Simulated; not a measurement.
# Timings for C3H8In: HF and r²SCAN

C3H8In (SMILES C[CH+][CH2][InH2]) has 12 atoms, and is taken here with a charge of +1 and with spin multiplicity 1. A run at the r²SCAN-D4/def2-SVP level (108 basis functions) finished in 2.2 s, on 2 threads of an Arm Neoverse V1.

Neighbour distances: In–C 2.57 Å, C–C 1.35 to 1.47 Å, In–H 1.71 to 1.73 Å, C–H 1.09 to 1.10 Å. Single points, computed with an electronic-structure code. Each run used 2 threads of an Arm Neoverse V1.

| Method | Basis | Energy (hartree) | Wall time | Notes |
| --- | --- | --- | --- | --- |
| r²SCAN-D4 | def2-SVP (108 functions) | −308.86446 | 2.2 s | no search from other starts; core potential |
| HF | STO-3G (50 functions) | −5799.55370 | 0.42 s |  |

No ratio is drawn from the two times, since the runs differ in settings.

The r²SCAN-D4/def2-SVP run was launched with `dft run input.yaml --threads 2 --pin off --max-ram 4350MiB --events-out events.jsonl --progress --plain --runs-dir runs`.

Times are wall-clock times, each measured once on a shared host, where other jobs can slow it. The times of the program are those of a development build of December 2026. Unless noted, its times include a search for a lower state from other starts. Results belong to these settings; their convergence is not shown here.
